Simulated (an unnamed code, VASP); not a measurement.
# The cost of calculations on Ca2OsH6

The system is a crystal of composition Ca2OsH6. A relaxation of cell and atoms at the r²SCAN+rVV10 level (9 atoms, 6×6×4 k mesh) needed 30 min in VASP, with 1 MPI rank on an AMD EPYC (Zen 5).

Starting cell: 9 atoms, space group P4/mmm, edges of 3.471, 3.471 and 7.240 Å, angles of 90°, 9.69 Å³ per atom. Relaxation of cell and atoms, run with VASP 6.6.1. Settings: plane waves to 660 eV with PAW (Ca_sv, H, Os); a 6×6×4 k mesh; no spin polarisation. r²SCAN+rVV10 took 30 min with 1 MPI rank on an AMD EPYC (Zen 5). Result: relaxed volume 9.90 Å³/atom, no gap.

The time of r²SCAN+rVV10 includes a first relaxation with PBE, which took 4.3 min.

Starting cell: 9 atoms, space group P4/mmm, edges of 3.642, 3.642 and 7.124 Å, angles of 90°, 10.50 Å³ per atom. Relaxation of cell and atoms, run with the unnamed code. Further output: fields on a grid. Settings: plane waves to 420 eV with PAW; a 6×6×4 k mesh; no spin polarisation; PBEsol. Result: relaxed volume 9.69 Å³/atom, no gap.

Each step of the r²SCAN+rVV10 run was launched with `mpirun -np 1 vasp_std > vasp.out`.

Times are wall-clock times, each measured once on a host shared with other jobs, which makes it rough. Results belong to these settings; their convergence is not shown here.
